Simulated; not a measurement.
# How long does PBE0 take for C5H15MoO5?

C5H15MoO5 has 26 atoms, and is taken here with a charge of +1 and with spin multiplicity 1. A run at the PBE0-D4/def2-TZVP level (440 basis functions) needed 22 s, on 4 threads of an Arm Neoverse V1. Every run below took under a minute.

Neighbour distances: Mo–O 1.86 to 1.94 Å, C–O 1.40 to 1.41 Å, C–H 1.10 to 1.11 Å. Single points, computed with an electronic-structure code. Settings: def2-TZVP (440 functions); no search from other starts; core potential. Each one ran with 4 threads of an Arm Neoverse V1.
- PBE-D4 (started from an earlier run): 9.5 s; energy −643.38628 hartree, HOMO–LUMO gap 1.96 eV
- PBE0-D4: 22 s; energy −643.31299 hartree, HOMO–LUMO gap 3.87 eV
- r²SCAN0-D4 (started from an earlier run): 28 s; energy −643.55019 hartree, HOMO–LUMO gap 4.06 eV

No ratio to PBE-D4 is drawn for PBE0-D4 or r²SCAN0-D4, because of different settings or a start from an earlier run.

The PBE0-D4 run was launched with `dft run in.yaml --threads 4 --pin off --events-out ev --progress --plain --max-ram 6963MiB`.

Times are wall-clock times, each measured once on a host shared with other jobs, which makes it rough. The program was a development build of December 2026, and later builds may differ in speed. The results hold for the settings shown, and need not be converged.
